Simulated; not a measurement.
# What HF and r²SCAN cost for C6H6OSi

C6H6OSi (SMILES C#CC1=CC=C(O)[SiH2]1) has 14 atoms, and is taken here as neutral and with spin multiplicity 1. A run at the r²SCAN-D4/def2-SVP level (146 basis functions) finished in 5.1 s, on 2 threads of an Arm Neoverse V1.

Neighbour distances include: Si–C 1.89 to 1.90 Å, C–O 1.36 Å, C–C 1.20 to 1.44 Å, Si–H 1.46 Å. Single points, run with an electronic-structure code. Each one ran with 2 threads of an Arm Neoverse V1.

| Method | Basis | Energy (hartree) | HOMO–LUMO gap (eV) | Wall time | Notes |
| --- | --- | --- | --- | --- | --- |
| r²SCAN-D4 | def2-SVP (146 functions) | −596.33400 | 2.59 | 5.1 s | no search from other starts |
| HF | STO-3G (50 functions) | −587.22813 | – | 0.36 s |  |

No ratio is drawn from the two times, since the runs differ in settings.

The r²SCAN-D4/def2-SVP run was launched with `dft run input.yaml --threads 2 --pin off --max-ram 5220MiB --events-out events.jsonl --progress --plain --runs-dir runs`.

Each time is the wall time of a single run on a host shared with other jobs, which makes it rough. The times of the program are those of a development build of December 2026. Unless noted, its times include a search for a lower state from other starts. Results belong to these settings; their convergence is not shown here.
